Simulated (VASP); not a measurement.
# GaC30: results and run times by method

The system is a supercell of composition GaC30 with a charge of +1 per cell. A run at the HSE06 level (31 atoms, 1×1×1 shifted k mesh) took 2.6 min in VASP, with 1 MPI rank on an AMD EPYC (Zen 5). Every run below took under ten minutes.

Cell: 31 atoms, edges of 6.186 Å, angles of 109.5°, 5.88 Å³ per atom. Single points with forces and stress, run with VASP 6.6.1. Settings: a 1×1×1 shifted k mesh; no spin polarisation.
- PBE (plane waves to 520 eV with PAW (C, Ga_d); symmetry off): 42 s with 1 MPI rank on an AMD EPYC (Zen 5); largest force 0.017 eV/Å
- r²SCAN (plane waves to 580 eV with PAW (C, Ga_d)): 7.5 min with 1 MPI rank on an Intel Xeon Platinum 8259CL (Cascade Lake); largest force 0.103 eV/Å
- HSE06 (plane waves to 520 eV with PAW (C, Ga_d); PRECFOCK = Fast; symmetry off; also fields on a grid): 2.6 min with 1 MPI rank on an AMD EPYC (Zen 5); largest force 0.125 eV/Å

No ratio to PBE is drawn for r²SCAN or HSE06, since the runs differ in hardware or settings. The times of r²SCAN and HSE06 include a first step with PBE, which took 1.9 min and 46 s.

Each step of the HSE06 run was launched with `mpirun -np 1 vasp_std > vasp.out`.

Each time is the wall time of a single run on a shared host, where other jobs can slow it. The 1×1×1 mesh is coarse, and a denser one would cost more. Results belong to these settings; their convergence is not shown here.
